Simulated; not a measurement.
# SiH4OF: results and run times by method

SiH4OF has 7 atoms, and is taken here with a charge of +1 and with spin multiplicity 1. A run at the CCSD(T)/def2-TZVPP level (160 basis functions) took 28 s, on 2 threads of an Arm Neoverse V1. Every run below took under a minute.

Neighbour distances: Si–O 1.89 Å, Si–H 1.51 Å, F–H 0.93 Å, O–H 0.97 Å. No bond of normal length joins SiH3O and HF, which come within 2.15 Å. Single points, run with an electronic-structure code. Settings: def2-TZVPP (160 functions). Each run used 2 threads of an Arm Neoverse V1.
- PBE-D4: 1.6 s; energy −466.43244 hartree
- r²SCAN-D4: 3.5 s; energy −466.64482 hartree
- B3LYP-D4: 2.4 s; energy −466.78851 hartree
- PBE0-D4: 2.2 s; energy −466.45832 hartree, HOMO–LUMO gap 5.71 eV
- ωB97M-V: 7.5 s; energy −466.68721 hartree
- CCSD(T) (7 frozen orbitals): 28 s; energy −466.03763 hartree, correlation energy −0.65920 hartree

With matching settings and hardware, r²SCAN-D4 took about 2.2 times as long as PBE-D4, ωB97M-V about 4.8 times and CCSD(T) about 18 times.

The CCSD(T) run was launched with `dft run in.yaml --threads 2 --pin off --events-out ev --progress --plain --max-ram 4352MiB`.

Times are wall-clock times, each measured once on a host shared with other jobs, which makes it rough. The times of the program are those of a development build of December 2026. Unless noted, its times include a search for a lower state from other starts. The results hold for the settings shown, and need not be converged.
